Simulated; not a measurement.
The cost of calculations on MoOCl4

MoOCl4 has 6 atoms, and is taken here with a charge of −1 and with spin multiplicity 2. A run at the CCSD(T)/def2-SVP level (117 basis functions) needed 32 s, on 8 threads of an Arm Neoverse V1.

Neighbour distances: Mo–Cl 2.36 Å, Mo–O 1.63 Å. Single points, computed with an electronic-structure code. Settings: def2-SVP (117 functions); unrestricted; core potential. Each one ran with 8 threads of an Arm Neoverse V1.

Method   Energy (hartree)  Correlation energy (hartree)  Wall time  Notes
PBE      −1983.15029       –                             2.3 s
SVWN5    −1977.39207       –                             1.1 s
r²SCAN   −1983.84563       –                             4.2 s
HF       −1980.02848       –                             2.6 s
B3LYP    −1984.00755       –                             2.4 s
PBE0-D4  −1983.25184       –                             2.5 s
ωB97M-V  −1983.74035       –                             10 s
B2PLYP   −1983.14914       –                             4.2 s      21 frozen orbitals
MP2      −1981.14560       −1.11712                      2.6 s      21 frozen orbitals
RPA@PBE  −1981.58122       −1.63832                      3.9 s      21 frozen orbitals
CCSD(T)  −1981.18515       −1.15668                      32 s       21 frozen orbitals

No ratio to PBE is drawn for the higher levels, because of different settings or searches for a lower state. MP2 gives 97 % of the correlation energy of CCSD(T).

The CCSD(T) run was launched with:
    dft run job.yaml --threads 8 --pin off --max-ram 17400MiB --events-out events.jsonl --progress --plain --runs-dir runs

Each time is the wall time of a single run on a host shared with other jobs, which makes it rough. The program was a development build of December 2026, and later builds may differ in speed. Unless noted, its times include a search for a lower state from other starts. Results belong to these settings; their convergence is not shown here.
